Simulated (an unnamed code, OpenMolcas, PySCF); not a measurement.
# C3H9ClSi: results and run times by method

C3H9ClSi has 14 atoms, and is taken here as neutral and with spin multiplicity 1. A run at the CCSD(T)/def2-TZVPP level (303 basis functions) finished in 7.0 s in the unnamed code, on one NVIDIA H100 GPU and 4 threads of an AMD EPYC 7R13 (Zen 3).

Neighbour distances: Si–Cl 2.08 Å, Si–C 1.86 Å, C–H 1.09 Å. The geometry need not be a minimum. Single points, run with the unnamed code. Each one ran with one NVIDIA H100 GPU and 4 threads of an AMD EPYC 7R13 (Zen 3).

| Method | Basis | Energy (hartree) | Correlation energy (hartree) | HOMO–LUMO gap (eV) | Wall time | Notes |
| --- | --- | --- | --- | --- | --- | --- |
| LDA | def2-TZVPP (303 functions) | −865.79153 | – | – | 6.5 s |  |
| PBE-D4 | def2-TZVPP (303 functions) | −869.09035 | – | – | 6.5 s |  |
| B97M-V | def2-TZVPP (303 functions) | −869.41219 | – | – | 7.0 s |  |
| r²SCAN-D4 | def2-TZVPP (303 functions) | −869.46898 | – | – | 6.5 s |  |
| B3LYP-D4 | def2-TZVPP (303 functions) | −869.66032 | – | – | 5.5 s |  |
| PBE0-D4 | def2-TZVPP (303 functions) | −869.18361 | – | 9.23 | 9.0 s |  |
| ωB97M-V | def2-TZVPP (303 functions) | −869.47739 | – | – | 6.5 s |  |
| B2PLYP | def2-TZVPP (303 functions) | −869.22680 | – | – | 4.5 s | 13 frozen orbitals |
| MP2 | def2-QZVPP (581 functions) | −868.38504 | −0.91283 | – | 6.0 s | 13 frozen orbitals |
| RPA@PBE | def2-TZVPP (303 functions) | −868.84448 | −1.45266 | – | 5.5 s | 13 frozen orbitals |
| CCSD(T) | def2-TZVPP (303 functions) | −868.39561 | −0.95089 | – | 7.0 s | 13 frozen orbitals |

No ratio to PBE-D4/def2-TZVPP is drawn for the higher levels, because of different settings or a GPU on a shared host.

Another geometry was used too. Neighbour distances: Si–Cl 2.09 Å, Si–C 1.87 Å, C–H 1.10 Å. NMR calculations, run with PySCF 2.14.0 (with in-house routines). Settings: pcSseg-1 (144 functions); density fitting. Hardware for each run: 1 thread of an Arm Neoverse V2.

| Method | Mean C shielding (ppm) | Mean H shielding (ppm) | HOMO–LUMO gap (eV) |
| --- | --- | --- | --- |
| PBE | 175.9 | 30.87 | 7.33 |
| B3LYP | 175.3 | 31.07 | 8.89 |

Another geometry was used too. Neighbour distances: Si–Cl 2.04 Å, Si–C 1.90 to 1.91 Å, C–H 1.09 Å. Single points, run with OpenMolcas 26.06.

| Method | Basis | Energy (hartree) | Correlation energy (hartree) | HOMO–LUMO gap (eV) | Dipole (D) | Notes |
| --- | --- | --- | --- | --- | --- | --- |
| HCTH407 | ANO-L-VDZP (123 functions) | −869.68470 | – | 6.73 | 2.01 |  |
| MP2 | def2-TZVP (221 functions) | −868.25912 | −0.81947 | – | – | 13 frozen orbitals; also forces |
| CCSD(T) | ANO-L-VDZP (123 functions) | −868.19656 | −0.76348 | – | – | 13 frozen orbitals; Cholesky decomposition |

No ratio to HCTH407/ANO-L-VDZP is drawn for MP2/def2-TZVP or CCSD(T)/ANO-L-VDZP, since the runs differ in hardware or settings.

The CCSD(T)/def2-TZVPP run was launched with `dft run in.yaml --threads 4 --pin off --events-out ev --progress --plain --max-ram 66560MiB --backend cuda --devices 0, --max-vram 37GiB`.

Each time is the wall time of a single run on a host shared with other jobs, which makes it rough. Other jobs may have used the GPU too. The unnamed code was a development build of December 2026, and later builds may differ in speed. Unless noted, its times include a search for a lower state from other starts. The results hold for the settings shown, and need not be converged.
